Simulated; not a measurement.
# Nb3Pt: results and run times by method

The system is a crystal of composition Nb3Pt. A relaxation of cell and atoms at the r²SCAN level (8 atoms, 8×8×8 k mesh) took 3.0 min, on 1 thread of an Arm Neoverse V2. Every run below took under five minutes.

Starting cell: 8 atoms, space group Pm-3n, edges of 5.195 Å, angles of 90°, 17.52 Å³ per atom. Relaxations of cell and atoms, run with an electronic-structure code. Settings: an 8×8×8 k mesh; no spin polarisation.

| Method | Basis | Relaxed volume (Å³/atom) | Gap (eV) | Wall time | Hardware |
| --- | --- | --- | --- | --- | --- |
| PBE | PAW, 420 eV | 17.46 | none | 57 s | 1 thread, Intel Xeon Platinum 8488C (Sapphire Rapids) |
| r²SCAN | PAW, 500 eV | 17.29 | none | 3.0 min | 1 thread, Arm Neoverse V2 |

No ratio is drawn from the two times, since the runs differ in hardware and settings.

The r²SCAN run was launched with `dft run input.yaml --threads 1 --pin off --max-ram 2560MiB --backend cpu --events-out ev --progress --plain --runs-dir out`.

Each time is the wall time of a single run on a shared host, where other jobs can slow it. The program was a development build of December 2026, and later builds may differ in speed. The results hold for the settings shown, and need not be converged.
